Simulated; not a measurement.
How long does r²SCAN take for SiSbPF?

SiSbPF has 4 atoms, and is taken here with a charge of −1 and with spin multiplicity 3, which need not be its ground state. A run at the r²SCAN-D4/def2-SVPD level (103 basis functions) took 16 s, on 1 thread of an AMD EPYC (Zen 3). Every run below took under a minute.

Neighbour distances: Sb–P 2.61 Å, Si–Sb 2.67 Å, Sb–F 2.43 Å, Si–P 2.13 Å. Single points, run with an electronic-structure code. Settings: unrestricted. Each run used 1 thread of an AMD EPYC (Zen 3).

Method     Basis                      Energy (hartree)  Wall time  Notes
r²SCAN-D4  def2-SVPD (103 functions)  −970.72002        16 s       no search from other starts; core potential
HF         STO-3G (50 functions)      −6971.68582       19 s

No ratio is drawn from the two times, since the runs differ in settings. ⟨S²⟩ of the unrestricted determinant reaches 2.54, against 2.00 for a pure spin state.

The r²SCAN-D4/def2-SVPD run was launched with:
    dft run input.yaml --threads 1 --pin off --max-ram 2610MiB --events-out events.jsonl --progress --plain --runs-dir runs

Times are wall-clock times, each measured once on a host shared with other jobs, which makes it rough. The times of the program are those of a development build of December 2026. Unless noted, its times include a search for a lower state from other starts. The results hold for the settings shown, and need not be converged.
